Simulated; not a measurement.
# How long does CCSD(T) take for C2H3BLi?

C2H3BLi (SMILES [Li][B]=C[CH2]) has 7 atoms, and is taken here as neutral and with spin multiplicity 2. A run at the CCSD(T)/def2-TZVPP level (154 basis functions) finished in 53 s, on 2 threads of an Intel Xeon Platinum 8223CL.

Neighbour distances: C–C 1.37 Å, B–C 1.46 Å, Li–B 2.09 Å, C–H 1.08 to 1.10 Å. Single points, run with an electronic-structure code. Settings: def2-TZVPP (154 functions); unrestricted. Each run used 2 threads of an Intel Xeon Platinum 8223CL.

| Method | Energy (hartree) | Correlation energy (hartree) | Wall time | Notes |
| --- | --- | --- | --- | --- |
| PBE-D4 | −110.13054 | – | 6.0 s |  |
| r²SCAN-D4 | −110.23087 | – | 8.5 s |  |
| B3LYP-D4 | −110.32569 | – | 5.5 s |  |
| PBE0-D4 | −110.14878 | – | 4.7 s |  |
| ωB97M-V | −110.23881 | – | 18 s |  |
| CCSD(T) | −110.03474 | −0.48645 | 53 s | 3 frozen orbitals |

No ratio to PBE-D4 is drawn for the higher levels, because of different settings or searches for a lower state. ⟨S²⟩ of the unrestricted determinant reaches 0.92, against 0.75 for a pure spin state.

The CCSD(T) run was launched with `dft run in.yaml --threads 2 --pin off --events-out ev --progress --plain --max-ram 4352MiB`.

Each time is the wall time of a single run on a host shared with other jobs, which makes it rough. The program was a development build of December 2026, and later builds may differ in speed. Unless noted, its times include a search for a lower state from other starts. Results belong to these settings; their convergence is not shown here.
